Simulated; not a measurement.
The cost of calculations on Zr3O4

Zr3O4 has 7 atoms, and is taken here as neutral and with spin multiplicity 1. A run at the PBE0-D4/def2-TZVP level (244 basis functions) took 8.0 s, on 4 threads of an Arm Neoverse V2.

Neighbour distances: Zr–Zr 2.69 to 3.01 Å, Zr–O 1.96 Å. Single points, computed with an electronic-structure code. Settings: def2-TZVP (244 functions); no search from other starts; core potential. Hardware for each run: 4 threads of an Arm Neoverse V2.

Method     Energy (hartree)  HOMO–LUMO gap (eV)  Wall time  Notes
PBE-D4     −442.29979        0.38                4.2 s      started from an earlier run
r²SCAN-D4  −442.46624        0.50                9.5 s      started from an earlier run
PBE0-D4    −442.17197        1.49                8.0 s

No ratio to PBE-D4 is drawn for r²SCAN-D4 or PBE0-D4, because of different settings or a start from an earlier run.

The PBE0-D4 run was launched with:
    dft run in.yaml --threads 4 --pin off --events-out ev --progress --plain --max-ram 4787MiB

Times are wall-clock times, each measured once on a shared host, where other jobs can slow it. The times of the program are those of a development build of December 2026. Results belong to these settings; their convergence is not shown here.
